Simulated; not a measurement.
# How long does r²SCAN take for EuPd3B?

The system is a crystal of composition EuPd3B. A relaxation of cell and atoms at the r²SCAN level (5 atoms, 6×6×6 k mesh) needed 25 s, on 8 threads of an Intel Xeon Platinum 8488C (Sapphire Rapids). Every run below took under a minute.

Starting cell: 5 atoms, space group Pm-3m, edges of 4.210 Å, angles of 90°, 14.92 Å³ per atom. Relaxations of cell and atoms, run with an electronic-structure code. Further output: populations. Settings: a 6×6×6 k mesh; spin-polarised.

| Method | Basis | Relaxed volume (Å³/atom) | Gap (eV) | Net moment (μB) | Wall time | Hardware |
| --- | --- | --- | --- | --- | --- | --- |
| PBE | PAW, 420 eV | 16.61 | none | 6.66 | 9.3 s | 8 threads, AMD EPYC 7R43 (Zen 3) |
| PBEsol | PAW, 420 eV | 15.88 | none | 6.63 | 7.9 s | 8 threads, Arm Neoverse V2 |
| r²SCAN | PAW, 500 eV | 16.31 | none | 6.75 | 25 s | 8 threads, Intel Xeon Platinum 8488C (Sapphire Rapids) |

No ratio to PBE is drawn for r²SCAN, since the runs differ in hardware and settings.

The r²SCAN run was launched with `dft run input.yaml --threads 8 --pin off --max-ram 14336MiB --backend cpu --events-out ev --progress --plain --runs-dir out`.

Times are wall-clock times, each measured once on a host shared with other jobs, which makes it rough. The program was a development build of December 2026, and later builds may differ in speed. With spin, its times can include a search for a lower state. Some runs may not have reached the lowest state. Results belong to these settings; their convergence is not shown here.
